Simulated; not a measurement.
# What r²SCAN and CCSD(T) cost for C2H7AlCl2O

C2H7AlCl2O (SMILES C[CH2][Al-]([OH2+])([Cl])[Cl]) has 13 atoms, and is taken here as neutral and with spin multiplicity 1. A run at the CCSD(T)/def2-SVP level (131 basis functions) took 8.7 s, on 2 threads of an Intel Xeon 6975P-C (Granite Rapids).

Neighbour distances include: Al–Cl 2.14 to 2.15 Å, Al–O 1.99 Å, Al–C 1.94 Å, C–C 1.53 Å. Single points, computed with an electronic-structure code. Each one ran with 2 threads of an Intel Xeon 6975P-C (Granite Rapids).

| Method | Basis | Energy (hartree) | Correlation energy (hartree) | HOMO–LUMO gap (eV) | Dipole (D) | Wall time | Notes |
| --- | --- | --- | --- | --- | --- | --- | --- |
| PBE0 | def2-SVPD (197 functions) | −1317.62186 | – | 6.92 | 3.79 | 5.1 s | also forces |
| MP2 | def2-TZVPP (317 functions) | −1316.95179 | −1.06760 | – | – | 7.5 s | 18 frozen orbitals |
| CCSD(T) | def2-SVP (131 functions) | −1316.20731 | −0.90047 | – | – | 8.7 s | 18 frozen orbitals |

No ratio to PBE0/def2-SVPD is drawn for MP2/def2-TZVPP or CCSD(T)/def2-SVP, since the runs differ in settings.

Another geometry was used too. Neighbour distances include: Al–Cl 2.06 Å, Al–O 2.02 Å, Al–C 2.01 Å, C–C 1.54 Å. Single point, computed with an electronic-structure code. Settings: def2-SVP (131 functions); no search from other starts. r²SCAN-D4 took 1.7 s on 2 threads of an Intel Xeon 6975P-C (Granite Rapids). Result: energy −1318.01141 hartree, HOMO–LUMO gap 5.82 eV.

The CCSD(T)/def2-SVP run was launched with `dft run input.yaml --threads 2 --pin off --max-ram 6090MiB --events-out events.jsonl --progress --plain --runs-dir runs`.

Each time is the wall time of a single run on a host shared with other jobs, which makes it rough. The times of the program are those of a development build of December 2026. Unless noted, its times include a search for a lower state from other starts. The results hold for the settings shown, and need not be converged.
